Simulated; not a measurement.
The cost of calculations on C6H18ClGeN3

C6H18ClGeN3 (SMILES C[N](C)[Ge]([Cl])([N](C)C)[N](C)C) has 29 atoms, and is taken here as neutral and with spin multiplicity 1. A run at the CCSD(T)/def2-TZVPP level (621 basis functions) took 1.7 min, on one NVIDIA H100 GPU and 11 threads of an AMD EPYC 7R13 (Zen 3).

Neighbour distances: Ge–Cl 2.17 Å, Ge–N 1.81 to 1.83 Å, C–N 1.44 to 1.45 Å, C–H 1.09 to 1.10 Å. Single points, run with an electronic-structure code. Each run used one NVIDIA H100 GPU and 11 threads of an AMD EPYC 7R13 (Zen 3).

Method     Basis                        Energy (hartree)  Correlation energy (hartree)  HOMO–LUMO gap (eV)  Dipole (D)  Wall time  Notes
LDA        def2-TZVPP (621 functions)   −2932.91814       –                             4.17                –           4.0 s
BLYP-D4    def2-TZVPP (621 functions)   −2941.06199       –                             4.33                –           3.8 s
B97M-V     def2-TZVPP (621 functions)   −2940.63264       –                             5.03                –           6.5 s
r²SCAN-D4  def2-TZVPP (621 functions)   −2940.88684       –                             4.92                2.18        7.0 s      also forces
HSE06-D4   def2-TZVPP (621 functions)   −2940.25461       –                             5.92                –           4.2 s
LC-ωPBE    def2-TZVPP (621 functions)   −2940.51821       –                             11.50               –           7.0 s
PBE0-D4    def2-TZVPP (621 functions)   −2940.28706       –                             6.69                –           4.7 s
PBE-QIDH   def2-TZVPP (621 functions)   −2939.80722       –                             –                   –           5.0 s      23 frozen orbitals
MP2        def2-QZVPP (1212 functions)  −2938.72521       −2.53437                      –                   –           12 s       23 frozen orbitals
RPA@PBE    def2-TZVPP (621 functions)   −2939.46398       −3.48286                      –                   –           14 s       23 frozen orbitals
CCSD(T)    def2-TZVPP (621 functions)   −2938.44331       −2.32580                      –                   –           1.7 min    23 frozen orbitals

No ratio to LDA/def2-TZVPP is drawn for the higher levels, because of different settings or a GPU on a shared host.

The CCSD(T)/def2-TZVPP run was launched with:
    dft run in.yaml --threads 11 --pin off --events-out ev --progress --plain --max-ram 174080MiB --backend cuda --devices 0, --max-vram 75GiB

Times are wall-clock times, each measured once on a shared host, where other jobs can slow it. The program was a development build of December 2026, and later builds may differ in speed. Unless noted, its times include a search for a lower state from other starts. Results belong to these settings; their convergence is not shown here.
